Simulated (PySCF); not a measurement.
# How long does PBE0 take for C7H5NO?

C7H5NO (SMILES C#Cc1cc[n+]([O-])cc1) has 14 atoms, and is taken here as neutral and with spin multiplicity 1. An NMR calculation at the PBE0/pcSseg-1 level (178 basis functions) took 29 s in PySCF, on 1 thread of an Arm Neoverse V1.

Neighbour distances: N–O 1.25 Å, C–N 1.36 Å, C–C 1.20 to 1.41 Å, C–H 1.05 to 1.08 Å. NMR calculations, computed with PySCF 2.14.0 (with in-house routines). Settings: density fitting. Each run used 1 thread of an Arm Neoverse V1.

| Method | Basis | Mean C shielding (ppm) | Mean H shielding (ppm) | HOMO–LUMO gap (eV) | Wall time | Notes |
| --- | --- | --- | --- | --- | --- | --- |
| BP86 | pcSseg-1 (178 functions) | 61.6 | 25.00 | 2.88 | 36 s |  |
| KT3 | 3-21G (91 functions) | 108.0 | 26.38 | 3.01 | 10 s | continuum solvent, acetone; also field gradients and a triplet excitation |
| PBE0 | pcSseg-1 (178 functions) | 64.2 | 24.79 | 4.56 | 29 s | also field gradients and a triplet excitation |

No ratio to BP86/pcSseg-1 is drawn for PBE0/pcSseg-1, since the runs differ in settings.

Each time is the wall time of a single run on a host shared with other jobs, which makes it rough. The results hold for the settings shown, and need not be converged.
